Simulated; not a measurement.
The cost of calculations on CH3OTe

CH3OTe (SMILES [CH2+][Te]O) has 6 atoms, and is taken here with a charge of +1 and with spin multiplicity 1. A run at the CCSD(T)/def2-TZVPP level (154 basis functions) finished in 20 s, on 2 threads of an Intel Xeon 6975P-C (Granite Rapids).

Neighbour distances: Te–O 1.90 Å, C–Te 1.92 Å, O–H 0.97 Å, C–H 1.09 Å. Single points, run with an electronic-structure code. Settings: def2-TZVPP (154 functions); core potential. Each one ran with 2 threads of an Intel Xeon 6975P-C (Granite Rapids).

Method     Energy (hartree)  Correlation energy (hartree)  HOMO–LUMO gap (eV)  Wall time  Notes
PBE-D4     −382.74907        –                             –                   1.0 s
r²SCAN-D4  −382.92273        –                             –                   1.9 s
B3LYP-D4   −382.97346        –                             –                   1.2 s
PBE0-D4    −382.75802        –                             4.73                1.3 s
ωB97M-V    −382.79913        –                             –                   4.0 s
CCSD(T)    −382.08689        −0.88367                      –                   20 s       6 frozen orbitals

At the same numerical settings on the same kind of machine, r²SCAN-D4 took about 1.9 times as long as PBE-D4, ωB97M-V about 4.0 times and CCSD(T) about 20 times.

Neighbour distances at the start: Te–O 1.96 Å, C–Te 1.96 Å, O–H 0.99 Å, C–H 1.11 Å. Geometry optimisation, run with an electronic-structure code. Settings: def2-TZVP; core potential. MP2 took 79 s on 1 thread of an Intel Xeon Platinum 8488C (Sapphire Rapids). Result: energy −382.05312 hartree, correlation energy −0.85601 hartree.

The CCSD(T)/def2-TZVPP run was launched with:
    dft run in.yaml --threads 2 --pin off --events-out ev --progress --plain --max-ram 4352MiB

Times are wall-clock times, each measured once on a host shared with other jobs, which makes it rough. The program was a development build of December 2026, and later builds may differ in speed. Unless noted, its times include a search for a lower state from other starts. Results belong to these settings; their convergence is not shown here.
